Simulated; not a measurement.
# What HSE06 and PBE0 cost for C2H4F2Si

C2H4F2Si has 9 atoms, and is taken here with a charge of +1 and with spin multiplicity 2. A run at the PBE0-D3(BJ)/def2-TZVP level (185 basis functions) needed 9.0 s, on 2 threads of an Arm Neoverse V2. Every run below took under ten seconds.

Neighbour distances include: Si–C 1.87 to 1.88 Å, C–F 1.35 Å, C–C 1.51 Å, Si–H 1.48 Å. Single points, computed with an electronic-structure code. Settings: unrestricted. Hardware for each run: 2 threads of an Arm Neoverse V2.

| Method | Basis | Energy (hartree) | Wall time | Notes |
| --- | --- | --- | --- | --- |
| HSE06-D3(BJ)-ATM | 6-31G* (82 functions) | −566.94799 | 4.7 s | also forces |
| PBE0-D3(BJ) | def2-TZVP (185 functions) | −567.11408 | 9.0 s |  |

No cost ratio is given, since the runs differ in settings.

The PBE0-D3(BJ)/def2-TZVP run was launched with `dft run in.yaml --threads 2 --pin off --events-out ev --progress --plain --max-ram 4352MiB`.

Times are wall-clock times, each measured once on a host shared with other jobs, which makes it rough. The times of the program are those of a development build of December 2026. Unless noted, its times include a search for a lower state from other starts. The results hold for the settings shown, and need not be converged.
